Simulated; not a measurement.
# C2H4HfO3: results and run times by method

C2H4HfO3 has 10 atoms, and is taken here as neutral and with spin multiplicity 1. A run at the CCSD(T)/def2-SVP level (122 basis functions) needed 31 s, on 2 threads of an Arm Neoverse V2. Every run below took under a minute.

Neighbour distances include: Hf–O 1.95 Å, Hf–C 2.10 to 2.13 Å, C–O 1.34 Å, C–C 1.37 Å. Single points, computed with an electronic-structure code. Settings: core potential. Hardware for each run: 2 threads of an Arm Neoverse V2.
- MP2 (def2-TZVPP, 267 functions; 5 frozen orbitals): 6.6 s; energy −351.70073 hartree, correlation energy −1.35224 hartree
- CCSD(T) (def2-SVP, 122 functions; 5 frozen orbitals): 31 s; energy −351.05466 hartree, correlation energy −1.09635 hartree

No cost ratio is given, since the runs differ in settings.

The CCSD(T)/def2-SVP run was launched with `dft run input.yaml --threads 2 --pin off --max-ram 5220MiB --events-out events.jsonl --progress --plain --runs-dir runs`.

Times are wall-clock times, each measured once on a host shared with other jobs, which makes it rough. The program was a development build of December 2026, and later builds may differ in speed. Unless noted, its times include a search for a lower state from other starts. The results hold for the settings shown, and need not be converged.
